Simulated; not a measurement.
# In20 at 5 levels of theory: results, times and hardware

In20 has 20 atoms, and is taken here with a charge of +1 and with spin multiplicity 2. A run at the MP2/def2-SVP level (520 basis functions) finished in 39 s, on one NVIDIA H100 GPU and 5 threads of an AMD EPYC 7R13 (Zen 3), building on an earlier run. Every run below took under a minute.

Neighbour distances: In–In 2.93 to 3.49 Å. Single points, run with an electronic-structure code. Settings: unrestricted; no search from other starts; core potential; started from an earlier run. Each one ran with one NVIDIA H100 GPU and 5 threads of an AMD EPYC 7R13 (Zen 3).
- PBE-D4 (def2-TZVP, 1000 functions; density fitting; also forces): 21 s; energy −3803.61116 hartree
- r²SCAN-D4 (def2-TZVP, 1000 functions; density fitting): 35 s; energy −3804.84617 hartree
- B3LYP-D4 (def2-TZVP, 1000 functions; density fitting): 54 s; energy −3804.79600 hartree
- PBE0-D4 (def2-TZVP, 1000 functions; density fitting): 54 s; energy −3803.48763 hartree
- MP2 (def2-SVP, 520 functions; 80 frozen orbitals): 39 s; energy −3786.44797 hartree, correlation energy −1.98330 hartree

No ratio to PBE-D4/def2-TZVP is drawn for the higher levels, since the runs differ in settings. ⟨S²⟩ of the unrestricted determinant reaches 2.16, against 0.75 for a pure spin state.

The MP2/def2-SVP run was launched with `dft run in.yaml --threads 5 --pin off --events-out ev --progress --plain --max-ram 66560MiB --backend cuda --devices 0, --max-vram 37GiB`.

Times are wall-clock times, each measured once on a host shared with other jobs, which makes it rough. Other jobs may have used the GPU too. The program was a development build of December 2026, and later builds may differ in speed. The results hold for the settings shown, and need not be converged.
